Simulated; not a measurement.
# The cost of calculations on ZnN2H3SF

ZnN2H3SF (SMILES N=[N+](S)[ZnH-][F]) has 8 atoms, and is taken here as neutral and with spin multiplicity 1. A run at the r²SCAN-D4/def2-SVP level (106 basis functions) needed 2.4 s, on 2 threads of an Arm Neoverse V1.

Neighbour distances include: Zn–F 1.74 Å, Zn–N 2.17 Å, N–S 1.68 Å, N–N 1.22 Å. Single points, computed with an electronic-structure code. Each one ran with 2 threads of an Arm Neoverse V1.

| Method | Basis | Energy (hartree) | Wall time | Notes |
| --- | --- | --- | --- | --- |
| r²SCAN-D4 | def2-SVP (106 functions) | −2388.01393 | 2.4 s | no search from other starts |
| HF | STO-3G (45 functions) | −2357.51053 | 2.9 s |  |

No cost ratio is given, since the runs differ in settings.

The r²SCAN-D4/def2-SVP run was launched with `dft run input.yaml --threads 2 --pin off --max-ram 4350MiB --events-out events.jsonl --progress --plain --runs-dir runs`.

Times are wall-clock times, each measured once on a shared host, where other jobs can slow it. The program was a development build of December 2026, and later builds may differ in speed. Unless noted, its times include a search for a lower state from other starts. Results belong to these settings; their convergence is not shown here.
